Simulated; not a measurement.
# How long does PBE0 take for Pb3Te3?

Pb3Te3 has 6 atoms, and is taken here as neutral and with spin multiplicity 3, which need not be its ground state. A run at the PBE0-D4/def2-TZVP level (300 basis functions) needed 69 s, on 4 threads of an Intel Xeon at 2.7 GHz. Every run below took under five minutes.

Neighbour distances: Pb–Te 2.93 to 3.13 Å. Single points, computed with an electronic-structure code. Settings: def2-TZVP (300 functions); unrestricted; no search from other starts; core potential. Hardware for each run: 4 threads of an Intel Xeon at 2.7 GHz.

| Method | Energy (hartree) | Wall time | Notes |
| --- | --- | --- | --- |
| PBE-D4 | −1383.08360 | 15 s | started from an earlier run |
| PBE0-D4 | −1383.02816 | 69 s |  |

No ratio is drawn from the two times, since the runs differ in settings.

The PBE0-D4 run was launched with `dft run in.yaml --threads 4 --pin off --events-out ev --progress --plain --max-ram 6963MiB`.

Times are wall-clock times, each measured once on a host shared with other jobs, which makes it rough. The times of the program are those of a development build of December 2026. The results hold for the settings shown, and need not be converged.
